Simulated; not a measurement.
# C5H6AlF3: results and run times by method

C5H6AlF3 has 15 atoms, and is taken here as neutral and with spin multiplicity 1. A run at the r²SCAN-D4/def2-SVP level (160 basis functions) finished in 4.5 s, on 2 threads of an Arm Neoverse V1.

Neighbour distances include: Al–F 1.81 Å, Al–C 1.97 to 2.10 Å, C–F 1.31 Å, C–C 1.20 to 1.45 Å. Single points, computed with an electronic-structure code. Each run used 2 threads of an Arm Neoverse V1.

| Method | Basis | Energy (hartree) | HOMO–LUMO gap (eV) | Wall time | Notes |
| --- | --- | --- | --- | --- | --- |
| r²SCAN-D4 | def2-SVP (160 functions) | −735.32391 | 4.27 | 4.5 s | no search from other starts |
| HF | STO-3G (55 functions) | −723.60786 | – | 0.40 s |  |

No ratio is drawn from the two times, since the runs differ in settings.

The r²SCAN-D4/def2-SVP run was launched with `dft run input.yaml --threads 2 --pin off --max-ram 5220MiB --events-out events.jsonl --progress --plain --runs-dir runs`.

Times are wall-clock times, each measured once on a shared host, where other jobs can slow it. The times of the program are those of a development build of December 2026. Unless noted, its times include a search for a lower state from other starts. Results belong to these settings; their convergence is not shown here.
